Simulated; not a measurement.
How long does PBE0 take for Na4Li2?

Na4Li2 has 6 atoms, and is taken here with a charge of +1 and with spin multiplicity 2. A run at the PBE0/def2-TZVP level (156 basis functions) needed 9.5 s, on 4 threads of an Arm Neoverse V2, building on an earlier run. Every run below took under a minute.

Neighbour distances: Na–Na 3.61 to 3.74 Å, Na–Li 3.08 to 3.43 Å, Li–Li 2.88 Å. Single points, run with an electronic-structure code. Settings: def2-TZVP (156 functions); unrestricted; no search from other starts; started from an earlier run. Hardware for each run: 4 threads of an Arm Neoverse V2.

Method  Energy (hartree)  Wall time
PBE     −663.55244        7.5 s
r²SCAN  −663.91730        17 s
PBE0    −663.61654        9.5 s

No ratio to PBE is drawn for r²SCAN or PBE0, because of a start from an earlier run. ⟨S²⟩ of the unrestricted determinant reaches 0.92, against 0.75 for a pure spin state.

The PBE0 run was launched with:
    dft run in.yaml --threads 4 --pin off --events-out ev --progress --plain --max-ram 3916MiB

Times are wall-clock times, each measured once on a shared host, where other jobs can slow it. The program was a development build of December 2026, and later builds may differ in speed. Results belong to these settings; their convergence is not shown here.
